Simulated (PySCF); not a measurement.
# What BP86 and TPSSh cost for C3H9Pb

C3H9Pb has 13 atoms, and is taken here with a charge of −1 and with spin multiplicity 1. A run at the TPSSh level (113 basis functions) finished in 8.9 s in PySCF, on 2 threads of an Arm Neoverse V2, building on an earlier run. Every run below took under ten seconds.

Neighbour distances: Pb–C 2.40 Å, C–H 1.11 Å. Single points with forces, computed with PySCF 2.14.0. Settings: Pb def2-SVP with ECP60, C def2-SVP, H def2-SVP (113 functions); density fitting; started from an earlier run. Each run used 2 threads of an Arm Neoverse V2.

| Method | Energy (hartree) | HOMO–LUMO gap (eV) | Wall time |
| --- | --- | --- | --- |
| BP86 | −312.66113 | 4.21 | 5.0 s |
| M06-L | −312.60882 | 4.66 | 9.7 s |
| TPSS | −312.48211 | 4.37 | 9.7 s |
| TPSSh | −312.46795 | 4.99 | 8.9 s |

No ratio to BP86 is drawn for M06-L, TPSS or TPSSh, because of a start from an earlier run. The highest filled level lies above zero in at least one run, where the extra charge is then held only by the finite basis.

The TPSSh run was launched with `OMP_NUM_THREADS=2 python run.py`.

Each time is the wall time of a single run on a host shared with other jobs, which makes it rough. The results hold for the settings shown, and need not be converged.
